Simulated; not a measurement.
The cost of calculations on Si6H11

Si6H11 has 17 atoms, and is taken here with a charge of −1 and with spin multiplicity 1. A run at the PBE-QIDH/def2-mTZVP level (165 basis functions) took 5.5 s, on 4 threads of an Intel Xeon 6975P-C (Granite Rapids). Every run below took under ten seconds.

Neighbour distances: Si–Si 2.34 to 2.36 Å, Si–H 1.51 Å. Single points, run with an electronic-structure code. Settings: no search from other starts. Hardware for each run: 4 threads of an Intel Xeon 6975P-C (Granite Rapids).

Method    Basis                       Energy (hartree)  HOMO–LUMO gap (eV)  Wall time  Notes
PBE-D4    def2-TZVPD (357 functions)  −1742.77213       1.47                3.9 s      started from an earlier run
HSE06-D4  def2-TZVPD (357 functions)  −1742.90452       2.17                8.0 s      started from an earlier run
PBE0-D4   def2-TZVPD (357 functions)  −1742.94614       2.89                7.5 s
PBE-QIDH  def2-mTZVP (165 functions)  −1742.24749       –                   5.5 s      30 frozen orbitals

No ratio to PBE-D4/def2-TZVPD is drawn for HSE06-D4/def2-TZVPD, PBE0-D4/def2-TZVPD or PBE-QIDH/def2-mTZVP, because of different settings or a start from an earlier run. The highest filled level lies above zero in at least one run, where the extra charge is then held only by the finite basis.

The PBE-QIDH/def2-mTZVP run was launched with:
    dft run in.yaml --threads 4 --pin off --events-out ev --progress --plain --max-ram 4787MiB

Each time is the wall time of a single run on a host shared with other jobs, which makes it rough. The times of the program are those of a development build of December 2026. The results hold for the settings shown, and need not be converged.
